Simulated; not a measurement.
# How long does r²SCAN take for MgAlNO2?

MgAlNO2 has 5 atoms, and is taken here as neutral and with spin multiplicity 1. A run at the r²SCAN-D4/def2-SVP level (78 basis functions) finished in 2.9 s, on 1 thread of an Arm Neoverse V2. Every run below took under ten seconds.

Neighbour distances include: Mg–Al 2.86 Å, Al–O 1.57 to 1.79 Å, Al–N 1.87 Å, Mg–N 1.91 Å. Single points, run with an electronic-structure code. Hardware for each run: 1 thread of an Arm Neoverse V2.

| Method | Basis | Energy (hartree) | Wall time | Notes |
| --- | --- | --- | --- | --- |
| r²SCAN-D4 | def2-SVP (78 functions) | −647.15220 | 2.9 s | no search from other starts |
| HF | STO-3G (33 functions) | −637.35350 | 0.18 s |  |

No cost ratio is given, since the runs differ in settings.

The r²SCAN-D4/def2-SVP run was launched with `dft run input.yaml --threads 1 --pin off --max-ram 2610MiB --events-out events.jsonl --progress --plain --runs-dir runs`.

Times are wall-clock times, each measured once on a host shared with other jobs, which makes it rough. The times of the program are those of a development build of December 2026. Unless noted, its times include a search for a lower state from other starts. Results belong to these settings; their convergence is not shown here.
